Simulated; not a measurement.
# What PBEsol and r²SCAN cost for YOBr

The system is a crystal of composition YOBr. A relaxation of cell and atoms at the r²SCAN+rVV10 level (6 atoms, 6×6×4 k mesh) needed 28 s, on 2 threads of an Intel Xeon 6975P-C (Granite Rapids). Every run below took under a minute.

Starting cell: 6 atoms, space group P6_3/mmc, edges of 4.289, 4.289 and 6.330 Å, angles of 90°, 90° and 120°, 16.81 Å³ per atom. Relaxation of cell and atoms, run with an electronic-structure code. Further output: fields on a grid. Settings: plane waves to 500 eV with PAW; a 6×6×4 k mesh; no spin polarisation. r²SCAN+rVV10 took 28 s on 2 threads of an Intel Xeon 6975P-C (Granite Rapids). Result: relaxed volume 17.22 Å³/atom, no gap.

Starting cell: 6 atoms, space group P6_3/mmc, edges of 3.991, 3.991 and 9.244 Å, angles of 90°, 90° and 120°, 21.25 Å³ per atom. Relaxation of cell and atoms, computed with an electronic-structure code. Settings: plane waves to 420 eV with PAW; a 6×6×2 k mesh; no spin polarisation. PBEsol took 11 s on 2 threads of an Intel Xeon 6975P-C (Granite Rapids). Result: relaxed volume 16.81 Å³/atom, no gap.

The r²SCAN+rVV10 run was launched with `dft run input.yaml --threads 2 --pin off --max-ram 2211MiB --backend cpu --events-out ev --progress --plain --runs-dir out`.

Times are wall-clock times, each measured once on a shared host, where other jobs can slow it. The program was a development build of December 2026, and later builds may differ in speed. Results belong to these settings; their convergence is not shown here.
